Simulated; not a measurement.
# AlSi17N23: results and run times by method

The system is a supercell of composition AlSi17N23 with a charge of +1 per cell. A run at the HSE06 level (41 atoms, 1×1×1 shifted k mesh) took 76 s, on 8 threads of an Arm Neoverse V1, building on an earlier run.

Cell: 41 atoms, edges of 7.663, 7.663 and 8.778 Å, angles of 90°, 90° and 120°, 10.89 Å³ per atom. Single points with forces, computed with an electronic-structure code. Settings: a 1×1×1 shifted k mesh; spin-polarised; total moment held. Each run used 8 threads of an Arm Neoverse V1.
- PBE (plane waves to 420 eV with PAW (an earlier set); started from an earlier run): 3.6 s; gap 0.92 eV, largest force 0.019 eV/Å, net moment 1.00 μB
- r²SCAN (plane waves to 500 eV with PAW (an earlier set)): 16 s; gap 1.43 eV, largest force 0.321 eV/Å, net moment 1.00 μB
- HSE06 (plane waves to 420 eV with PAW (an earlier set); started from an earlier run; also populations, field gradients and analysis of states): 76 s; gap 1.89 eV, largest force 0.426 eV/Å, net moment 1.00 μB

No ratio to PBE is drawn for r²SCAN or HSE06, since the runs differ in settings. From PBE to HSE06 the gap goes from 0.92 to 1.89 eV. At one k point in this cell, the results of HSE06 may be off.

The HSE06 run was launched with `dft run input.yaml --threads 8 --pin off --max-ram 18841MiB --backend cpu --events-out ev --progress --plain --runs-dir out`.

Times are wall-clock times, each measured once on a shared host, where other jobs can slow it. The times of the program are those of a development build of December 2026. With spin, its times can include a search for a lower state. Gaps lie between the cell's highest filled and lowest empty level on the k mesh. The 1×1×1 mesh is coarse, and a denser one would cost more. The results hold for the settings shown, and need not be converged.
